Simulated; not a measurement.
# Zn8Ga16CO31: results and run times by method

The system is a supercell of composition Zn8Ga16CO31 with a charge of −1 per cell. A run at the HSE06 level (56 atoms, 1×1×1 shifted k mesh) needed 22 s, on one NVIDIA GB200 GPU and 8 threads of an Arm Neoverse V2. Every run below took under a minute.

Cell: 56 atoms, edges of 8.340 Å, angles of 90°, 10.36 Å³ per atom. Single points with forces, populations and analysis of states, computed with an electronic-structure code. Settings: a 1×1×1 shifted k mesh; spin-polarised; symmetry off. Hardware for each run: one NVIDIA GB200 GPU and 8 threads of an Arm Neoverse V2.

| Method | Basis | Gap (eV) | Largest force (eV/Å) | Net moment (μB) | Wall time |
| --- | --- | --- | --- | --- | --- |
| r²SCAN | PAW, 500 eV | 1.11 | 0.153 | 1.00 | 4.1 s |
| HSE06 | PAW, 420 eV | 1.95 | 0.307 | 1.00 | 22 s |

No ratio is drawn from the two times, since the runs differ in settings.

The HSE06 run was launched with `dft run in.yaml --threads 8 --pin off --max-ram 118750MiB --runs-dir r --events-out ev --progress --plain --backend cuda --devices 0, --max-vram 170GiB`.

Times are wall-clock times, each measured once on a shared host, where other jobs can slow it. Other jobs may have used the GPU too. The times of the program are those of a development build of December 2026. With spin, its times can include a search for a lower state. Gaps lie between the cell's highest filled and lowest empty level on the k mesh. The 1×1×1 mesh is coarse, and a denser one would cost more. Results belong to these settings; their convergence is not shown here.
